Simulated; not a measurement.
# CH3AlLiN at 2 levels of theory: results, times and hardware

CH3AlLiN has 7 atoms, and is taken here as neutral and with spin multiplicity 1. A run at the CCSD(T)/def2-TZVPP level (165 basis functions) needed 16 s, on 2 threads of an Arm Neoverse V2. Every run below took under a minute.

Neighbour distances include: Al–N 1.96 Å, Li–Al 2.69 Å, C–N 1.18 Å, Li–N 2.05 Å. Single points, computed with an electronic-structure code. Hardware for each run: 2 threads of an Arm Neoverse V2.

| Method | Basis | Energy (hartree) | Correlation energy (hartree) | HOMO–LUMO gap (eV) | Dipole (D) | Wall time | Notes |
| --- | --- | --- | --- | --- | --- | --- | --- |
| PBE0 | def2-TZVPD (161 functions) | −344.42969 | – | 6.46 | 4.88 | 2.3 s | also forces |
| CCSD(T) | def2-TZVPP (165 functions) | −344.04638 | −0.52220 | – | – | 16 s | 7 frozen orbitals |

No ratio is drawn from the two times, since the runs differ in settings.

The CCSD(T)/def2-TZVPP run was launched with `dft run input.yaml --threads 2 --pin off --max-ram 4350MiB --events-out events.jsonl --progress --plain --runs-dir runs`.

Times are wall-clock times, each measured once on a host shared with other jobs, which makes it rough. The program was a development build of December 2026, and later builds may differ in speed. Unless noted, its times include a search for a lower state from other starts. Results belong to these settings; their convergence is not shown here.
